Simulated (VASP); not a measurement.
# The cost of calculations on AuC35

The system is a supercell of composition AuC35 with a charge of −1 per cell. A run at the r²SCAN level (36 atoms, 3×3×3 k mesh) needed 7.8 min in VASP, with 1 MPI rank on an Intel Xeon 6975P-C (Granite Rapids).

Cell: 36 atoms, edges of 7.410, 7.410 and 6.790 Å, angles of 90°, 90° and 120°, 8.97 Å³ per atom. Single points with forces and stress, computed with VASP 6.6.1. Settings: plane waves to 520 eV with PAW (Au, C); a 3×3×3 k mesh; no spin polarisation.
- PBE (also fields on a grid): 5.3 min with 1 MPI rank on an AMD EPYC 7R13 (Zen 3); no gap, largest force 0.036 eV/Å
- r²SCAN (also field gradients): 7.8 min with 1 MPI rank on an Intel Xeon 6975P-C (Granite Rapids); no gap, largest force 0.177 eV/Å

No cost ratio is given, since the runs differ in hardware and settings. The time of r²SCAN includes a first step with PBE, which took 2.0 min. A busy host probably lengthened the run of PBE.

Each step of the r²SCAN run was launched with `mpirun -np 1 vasp_std > vasp.out`.

Times are wall-clock times, each measured once on a shared host, where other jobs can slow it. Results belong to these settings; their convergence is not shown here.
